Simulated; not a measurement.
# Rb2YOsC6N6: results and run times by method

The system is a crystal of composition Rb2YOsC6N6. A run at the r²SCAN level (16 atoms, 6×6×6 k mesh) needed 3.1 min, on 1 thread of an Intel Xeon Platinum 8375C (Ice Lake). Every run below took under five minutes.

Cell: 16 atoms, space group Fm-3m, edges of 7.853 Å, angles of 60°, 21.40 Å³ per atom. Single points with forces and stress, computed with an electronic-structure code. Settings: no spin polarisation. Each one ran with 1 thread of an Intel Xeon Platinum 8375C (Ice Lake).

| Method | Basis | k mesh | Gap (eV) | Pressure (GPa) | Largest force (eV/Å) | Wall time | Notes |
| --- | --- | --- | --- | --- | --- | --- | --- |
| PBE | PAW, 420 eV | 4×4×4 | none | 0.0 | 0.021 | 10 s |  |
| r²SCAN | PAW, 500 eV | 6×6×6 | none | −1.7 | 0.759 | 3.1 min | also bands on a path, DOS, populations and fields on a grid |

No ratio is drawn from the two times, since the runs differ in settings.

The r²SCAN run was launched with `dft run input.yaml --threads 1 --pin off --max-ram 2560MiB --backend cpu --events-out ev --progress --plain --runs-dir out`.

Each time is the wall time of a single run on a host shared with other jobs, which makes it rough. The times of the program are those of a development build of December 2026. Results belong to these settings; their convergence is not shown here.
